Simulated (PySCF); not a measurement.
# How long does B3LYP take for C2H3Be?

C2H3Be has 6 atoms, and is taken here with a charge of +1 and with spin multiplicity 1. A run at the B3LYP-D3(BJ)/ma-def2-TZVP level (111 basis functions) finished in 1.3 s in PySCF, on 1 thread of an Arm Neoverse V1. Every run below took under ten seconds.

Neighbour distances: C–C 1.35 Å, Be–C 1.63 Å, C–H 1.09 to 1.10 Å. Single points, computed with PySCF 2.14.0 (with in-house routines). Settings: ma-def2-TZVP (111 functions); density fitting. Each one ran with 1 thread of an Arm Neoverse V1.

| Method | Energy (hartree) | HOMO–LUMO gap (eV) | Wall time |
| --- | --- | --- | --- |
| LDA | −91.45315 | 2.15 | 2.9 s |
| HF | −91.79178 | 8.53 | 0.39 s |
| B3LYP-D3(BJ) | −92.42277 | 3.21 | 1.3 s |
| CAM-B3LYP-D3(BJ) | −92.34203 | 5.88 | 1.6 s |
| PBE0-D3(BJ) | −92.28013 | 3.86 | 1.3 s |

No ratio to LDA is drawn for B3LYP-D3(BJ), CAM-B3LYP-D3(BJ) or PBE0-D3(BJ), because of a very short run.

Times are wall-clock times, each measured once on a shared host, where other jobs can slow it. Results belong to these settings; their convergence is not shown here.
